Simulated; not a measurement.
The cost of calculations on Ga5Al

Ga5Al has 6 atoms, and is taken here with a charge of +1 and with spin multiplicity 2. A run at the B3LYP-D4/def2-TZVP level (277 basis functions) finished in 28 s, on 4 threads of an Arm Neoverse V2, building on an earlier run. Every run below took under a minute.

Neighbour distances: Ga–Ga 2.55 to 2.62 Å, Ga–Al 2.55 to 2.57 Å. Single points, computed with an electronic-structure code. Settings: def2-TZVP (277 functions); unrestricted; no search from other starts. Each run used 4 threads of an Arm Neoverse V2.

Method    Energy (hartree)  Wall time  Notes
PBE-D4    −9864.99320       12 s       started from an earlier run
B3LYP-D4  −9866.82375       28 s       started from an earlier run
PBE0-D4   −9865.17177       37 s

No ratio to PBE-D4 is drawn for B3LYP-D4 or PBE0-D4, because of different settings or a start from an earlier run.

The B3LYP-D4 run was launched with:
    dft run in.yaml --threads 4 --pin off --events-out ev --progress --plain --max-ram 4787MiB

Each time is the wall time of a single run on a shared host, where other jobs can slow it. The program was a development build of December 2026, and later builds may differ in speed. Results belong to these settings; their convergence is not shown here.
